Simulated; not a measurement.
# Timings for C3H8CdO2: r²SCANh and HSE06

C3H8CdO2 has 14 atoms, and is taken here with a charge of −1 and with spin multiplicity 2. A run at the HSE06-D3(BJ)/def2-TZVP level (243 basis functions) needed 24 s, on 2 threads of an AMD EPYC 7R13 (Zen 3). Every run below took under a minute.

Neighbour distances include: Cd–O 1.96 Å, C–O 1.40 Å, C–C 1.52 Å, O–H 0.96 Å. Single points, run with an electronic-structure code. Settings: unrestricted; core potential.

| Method | Basis | Energy (hartree) | Wall time | Hardware | Notes |
| --- | --- | --- | --- | --- | --- |
| HSE06-D3(BJ) | def2-TZVP (243 functions) | −437.12185 | 24 s | 2 threads, AMD EPYC 7R13 (Zen 3) |  |
| r²SCANh | def2-TZVPP (323 functions) | −437.33603 | 14 s | 1 × NVIDIA H100 + 2 threads, AMD EPYC 7R13 (Zen 3) | also forces |

No cost ratio is given, since the runs differ in hardware and settings.

The HSE06-D3(BJ)/def2-TZVP run was launched with `dft run in.yaml --threads 2 --pin off --events-out ev --progress --plain --max-ram 20480MiB --backend cpu`.

Times are wall-clock times, each measured once on a shared host, where other jobs can slow it. Other jobs may have used the GPU too. The program was a development build of December 2026, and later builds may differ in speed. Unless noted, its times include a search for a lower state from other starts. Results belong to these settings; their convergence is not shown here.
